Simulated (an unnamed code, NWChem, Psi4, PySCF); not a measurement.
# C3H5NO at 13 levels of theory: results, times and hardware

C3H5NO (SMILES COCC#N) has 10 atoms, and is taken here as neutral and with spin multiplicity 1. A run at the CCSD(T)/def2-SVP level (95 basis functions) needed 2.9 min in the unnamed code, on 1 thread of an Arm Neoverse V1.

Neighbour distances: C–O 1.39 to 1.41 Å, C–N 1.15 Å, C–C 1.47 Å, C–H 1.09 to 1.10 Å. Single points, run with the unnamed code.

| Method | Basis | Energy (hartree) | Correlation energy (hartree) | HOMO–LUMO gap (eV) | Dipole (D) | Wall time | Hardware | Notes |
| --- | --- | --- | --- | --- | --- | --- | --- | --- |
| BLYP | pc-0 (55 functions) | −246.47859 | – | – | – | 0.86 s | 1 thread, Intel Xeon Platinum 8488C (Sapphire Rapids) |  |
| PBE | def2-mTZVP (115 functions) | −247.04186 | – | 5.75 | 3.17 | 2.2 s | 1 thread, Intel Xeon Platinum 8488C (Sapphire Rapids) | also forces |
| B97M-V | cc-pVTZ (220 functions) | −247.31832 | – | – | – | 12 s | 1 thread, Intel Xeon Platinum 8488C (Sapphire Rapids) |  |
| HF | 3-21G (55 functions) | −244.42500 | – | 17.29 | 3.08 | 1.4 s | 1 thread, Arm Neoverse V1 | also forces |
| B3LYP | 6-31G* (85 functions) | −247.25977 | – | 8.19 | 3.04 | 11 s | 1 thread, Arm Neoverse V1 | also forces |
| PBE0 | def2-SVP (95 functions) | −246.78706 | – | 8.66 | 3.05 | 12 s | 1 thread, Arm Neoverse V1 | also forces |
| MP2 | def2-SVP (95 functions) | −246.34540 | −0.74015 | – | – | 2.5 s | 1 thread, Intel Xeon 6975P-C (Granite Rapids) | 5 frozen orbitals |
| RPA@PBE | pc-0 (55 functions) | −245.72185 | −0.70901 | – | – | 1.4 s | 1 thread, Intel Xeon Platinum 8488C (Sapphire Rapids) | 5 frozen orbitals |
| CCSD(T) | def2-SVP (95 functions) | −246.40765 | −0.80240 | – | – | 2.9 min | 1 thread, Arm Neoverse V1 | 5 frozen orbitals; also forces |

No ratio to PBE/def2-mTZVP is drawn for the higher levels, since the runs differ in hardware or settings. MP2/def2-SVP gives 92 % of the correlation energy of CCSD(T)/def2-SVP.

Another geometry was used too. Neighbour distances: C–O 1.40 to 1.41 Å, C–N 1.15 Å, C–C 1.46 Å, C–H 1.09 to 1.10 Å. Single points, computed with Psi4 1.11. Settings: cc-pVDZ (95 functions).

| Method | Energy (hartree) | Correlation energy (hartree) | HOMO–LUMO gap (eV) | Dipole (D) | Hardware | Notes |
| --- | --- | --- | --- | --- | --- | --- |
| PBE | −246.96762 | – | 5.70 | 4.27 | 1 thread, Intel Xeon 6975P-C (Granite Rapids) | also forces |
| r²SCAN | −247.12948 | – | 6.32 | 4.51 | 1 thread, AMD EPYC 7R43 (Zen 3) | also forces |
| HF | −245.81128 | – | 16.36 | 5.00 | 1 thread, Intel Xeon 6975P-C (Granite Rapids) | also forces |
| BHLYP | −247.12758 | – | 11.29 | 4.67 | 1 thread, Intel Xeon 6975P-C (Granite Rapids) | also forces |
| B2PLYP | −247.02534 | – | – | – | 1 thread, Intel Xeon Platinum 8375C (Ice Lake) | 5 frozen orbitals; density fitting for correlation |
| MP2 | −246.55160 | −0.74032 | – | – | 1 thread, Intel Xeon 6975P-C (Granite Rapids) | 5 frozen orbitals |
| MP3 | −246.57580 | −0.76452 | – | – | 1 thread, AMD EPYC 7R13 (Zen 3) | 5 frozen orbitals |
| CCSD(T) | −246.61453 | −0.80325 | – | – | 1 thread, Intel Xeon Platinum 8488C (Sapphire Rapids) | 5 frozen orbitals |

MP2 gives 92 % of the correlation energy of CCSD(T).

The geometry is the same as just above. Single points, computed with NWChem 7.3.0. Settings: cc-pVDZ (95 functions).

| Method | Energy (hartree) | Correlation energy (hartree) | HOMO–LUMO gap (eV) | Dipole (D) | Hardware | Notes |
| --- | --- | --- | --- | --- | --- | --- |
| PBE | −246.96762 | – | 5.70 | 4.27 | 1 thread, Intel Xeon 6975P-C (Granite Rapids) | also forces |
| r²SCAN | −247.12944 | – | 6.32 | 4.51 | 1 thread, Intel Xeon 6975P-C (Granite Rapids) | also forces |
| HF | −245.81128 | – | – | 5.00 | 1 thread, Intel Xeon 6975P-C (Granite Rapids) | also forces |
| PBE0 | −246.98440 | – | 8.52 | 4.52 | 1 thread, Intel Xeon 6975P-C (Granite Rapids) | also forces |
| B2PLYP | −247.02533 | – | – | – | 1 thread, Intel Xeon Platinum 8259CL (Cascade Lake) | 5 frozen orbitals |
| MP2 | −246.55160 | −0.74032 | – | – | 1 thread, Intel Xeon 6975P-C (Granite Rapids) | 5 frozen orbitals; also forces |
| CCSD(T) | −246.61453 | −0.80325 | – | – | 1 thread, Intel Xeon 6975P-C (Granite Rapids) | 5 frozen orbitals |

MP2 gives 92 % of the correlation energy of CCSD(T).

The geometry is the same as just above. Single points, run with PySCF 2.14.0. Settings: cc-pVDZ (95 functions). Hardware for each run: 1 thread of an Intel Xeon at 2.7 GHz.

| Method | Energy (hartree) | Correlation energy (hartree) | HOMO–LUMO gap (eV) | Dipole (D) | Notes |
| --- | --- | --- | --- | --- | --- |
| PBE | −246.96762 | – | 5.70 | 4.27 |  |
| r²SCAN | −247.12947 | – | 6.32 | 4.51 |  |
| B3LYP | −247.26985 | – | 7.99 | 4.43 |  |
| CCSD(T) | −246.61453 | −0.80325 | – | – | 5 frozen orbitals |

The CCSD(T)/def2-SVP run was launched with `dft run in.yaml --threads 1 --pin off --max-ram 2610MiB --events-out events.jsonl --progress --plain --runs-dir runs`.

Times are wall-clock times, each measured once on a shared host, where other jobs can slow it. The times of the unnamed code are those of a development build of December 2026. Unless noted, its times include a search for a lower state from other starts. Results belong to these settings; their convergence is not shown here.
